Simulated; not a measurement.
# What HF and r²SCAN cost for CH3F3GeSi

CH3F3GeSi has 9 atoms, and is taken here as neutral and with spin multiplicity 1. A run at the r²SCAN-D4/def2-SVP level (121 basis functions) took 1.5 s, on 2 threads of an Intel Xeon 6975P-C (Granite Rapids).

Neighbour distances include: Ge–F 1.84 to 1.85 Å, Si–F 1.60 Å, Si–C 1.77 Å, Si–H 1.44 Å. No bond of normal length joins CH3FSi and GeF2, which come within 2.58 Å. Single points, computed with an electronic-structure code. Each one ran with 2 threads of an Intel Xeon 6975P-C (Granite Rapids).
- r²SCAN-D4 (def2-SVP, 121 functions; no search from other starts): 1.5 s; energy −2705.20387 hartree, HOMO–LUMO gap 2.96 eV
- HF (STO-3G, 50 functions): 0.24 s; energy −2670.50377 hartree

No cost ratio is given, since the runs differ in settings.

The r²SCAN-D4/def2-SVP run was launched with `dft run input.yaml --threads 2 --pin off --max-ram 4350MiB --events-out events.jsonl --progress --plain --runs-dir runs`.

Times are wall-clock times, each measured once on a shared host, where other jobs can slow it. The times of the program are those of a development build of December 2026. Unless noted, its times include a search for a lower state from other starts. The results hold for the settings shown, and need not be converged.
